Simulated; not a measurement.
# The cost of calculations on Pb2O4

Pb2O4 has 6 atoms, and is taken here as neutral and with spin multiplicity 1. A run at the CCSD(T)/def2-SVP level (108 basis functions) needed 17 s, on 4 threads of an Arm Neoverse V2, building on an earlier run. Every run below took under a minute.

Neighbour distances: Pb–Pb 3.64 Å, Pb–O 2.13 to 2.20 Å, O–O 1.40 Å. Single points, computed with an electronic-structure code. Settings: no search from other starts; core potential; started from an earlier run. Each run used 4 threads of an Arm Neoverse V2.
- PBE-D4 (def2-TZVP, 224 functions; also forces): 3.0 s; energy −686.48452 hartree, HOMO–LUMO gap 1.29 eV, dipole 3.75 D
- revPBE-D4 (def2-TZVP, 224 functions): 2.6 s; energy −686.79343 hartree, HOMO–LUMO gap 1.30 eV
- r²SCAN-D4 (def2-TZVP, 224 functions): 4.9 s; energy −686.73006 hartree, HOMO–LUMO gap 1.54 eV
- LC-ωPBE (def2-TZVP, 224 functions): 3.5 s; energy −686.52361 hartree, HOMO–LUMO gap 7.41 eV
- PBE0-D4 (def2-TZVP, 224 functions): 4.2 s; energy −686.35959 hartree, HOMO–LUMO gap 3.02 eV
- CCSD(T) (def2-SVP, 108 functions; 12 frozen orbitals): 17 s; energy −683.67275 hartree, correlation energy −0.99830 hartree

No ratio to PBE-D4/def2-TZVP is drawn for the higher levels, since the runs differ in settings.

The CCSD(T)/def2-SVP run was launched with `dft run in.yaml --threads 4 --pin off --events-out ev --progress --plain --max-ram 4787MiB`.

Times are wall-clock times, each measured once on a shared host, where other jobs can slow it. The times of the program are those of a development build of December 2026. Results belong to these settings; their convergence is not shown here.
